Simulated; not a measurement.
# Ga33As31 at 2 levels of theory: results, times and hardware

The system is a supercell of composition Ga33As31 with a charge of +2 per cell. A run at the HSE06 level (64 atoms, 1×1×1 shifted k mesh) finished in 63 s, on one NVIDIA GB300 GPU and 8 threads of an Arm Neoverse V2. Every run below took under five minutes.

Cell: 64 atoms, edges of 11.320 Å, angles of 90°, 22.67 Å³ per atom. Single point with forces, populations and analysis of states, computed with an electronic-structure code. Settings: plane waves to 420 eV with PAW; a 1×1×1 shifted k mesh; no spin polarisation; symmetry off. HSE06 took 63 s on one NVIDIA GB300 GPU and 8 threads of an Arm Neoverse V2. Result: largest force 0.424 eV/Å.

At one k point in this cell, the results of HSE06 may be off.

Starting cell: 64 atoms, edges of 11.320 Å, angles of 90°, 22.67 Å³ per atom. Its atoms' positions may differ from those above. Relaxation of the atoms, computed with an electronic-structure code. Further output: populations. Settings: plane waves to 420 eV with PAW; a 1×1×1 shifted k mesh; no spin polarisation; symmetry off. PBEsol took 7.0 s on one NVIDIA GB300 GPU and 8 threads of an Arm Neoverse V2. Result: gap 0.59 eV.

The HSE06 run was launched with `dft run in.yaml --threads 8 --pin off --max-ram 118750MiB --runs-dir r --events-out ev --progress --plain --backend cuda --devices 0,`.

Times are wall-clock times, each measured once on a host shared with other jobs, which makes it rough. Other jobs may have used the GPU too. The times of the program are those of a development build of December 2026. Gaps lie between the cell's highest filled and lowest empty level on the k mesh. The results hold for the settings shown, and need not be converged.
